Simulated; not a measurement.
# How long does CCSD(T) take for C6H7OP?

C6H7OP (SMILES C=Cc1oc(C)cp1) has 15 atoms, and is taken here as neutral and with spin multiplicity 1. A run at the CCSD(T)/def2-SVP level (151 basis functions) finished in 40 s, on 4 threads of an Arm Neoverse V1. Every run below took under a minute.

Neighbour distances: C–P 1.73 to 1.79 Å, C–O 1.36 Å, C–C 1.35 to 1.49 Å, C–H 1.09 to 1.10 Å. Single points, run with an electronic-structure code. Hardware for each run: 4 threads of an Arm Neoverse V1.
- MP2 (def2-TZVPP, 357 functions; 12 frozen orbitals): 13 s; energy −648.30989 hartree, correlation energy −1.34543 hartree
- CCSD(T) (def2-SVP, 151 functions; 12 frozen orbitals): 40 s; energy −647.70074 hartree, correlation energy −1.19930 hartree

No cost ratio is given, since the runs differ in settings.

Another geometry was used too. Neighbour distances: C–P 1.73 to 1.76 Å, C–O 1.34 to 1.35 Å, C–C 1.33 to 1.49 Å, C–H 1.07 to 1.09 Å. Single point, run with an electronic-structure code. Settings: def2-SVP (151 functions); no search from other starts. r²SCAN-D4 took 2.2 s on 4 threads of an Arm Neoverse V1. Result: energy −648.85979 hartree.

The CCSD(T)/def2-SVP run was launched with `dft run input.yaml --threads 4 --pin off --max-ram 7830MiB --events-out events.jsonl --progress --plain --runs-dir runs`.

Each time is the wall time of a single run on a shared host, where other jobs can slow it. The times of the program are those of a development build of December 2026. Unless noted, its times include a search for a lower state from other starts. The results hold for the settings shown, and need not be converged.
